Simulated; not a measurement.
# Timings for HfPH3Cl3F: HF and PBE0

HfPH3Cl3F has 9 atoms, and is taken here as neutral and with spin multiplicity 1. A geometry optimisation at the PBE0-D4/def2-SVP level (133 basis functions) finished in 56 s, on 4 threads of an Intel Xeon 6975P-C (Granite Rapids). Every run below took under five minutes.

Neighbour distances at the start: Hf–Cl 2.32 to 2.34 Å, Hf–F 1.94 Å, P–H 1.43 Å. No bond of normal length joins HfCl3F and PH3, which come within 2.13 Å. Geometry optimisation, run with an electronic-structure code. Settings: def2-SVP (133 functions); core potential. PBE0-D4 took 56 s on 4 threads of an Intel Xeon 6975P-C (Granite Rapids). Result: energy −1870.62902 hartree, dipole 0.33 D.

Neighbour distances at the start: Hf–Cl 2.35 to 2.36 Å, Hf–F 1.94 Å, P–H 1.41 to 1.42 Å. No bond of normal length joins HfCl3F and PH3, which come within 2.13 Å. Geometry optimisation, computed with an electronic-structure code. Settings: def2-SVP (133 functions); core potential. HF took 62 s on 2 threads of an Arm Neoverse V2. Result: energy −1867.60670 hartree, dipole 0.69 D.

The PBE0-D4 run was launched with `dft run input.yaml --threads 4 --pin off --max-ram 5120MiB --backend cpu --events-out ev --progress --plain --runs-dir out`.

Times are wall-clock times, each measured once on a host shared with other jobs, which makes it rough. The times of the program are those of a development build of December 2026. Unless noted, its times include a search for a lower state from other starts. The results hold for the settings shown, and need not be converged.
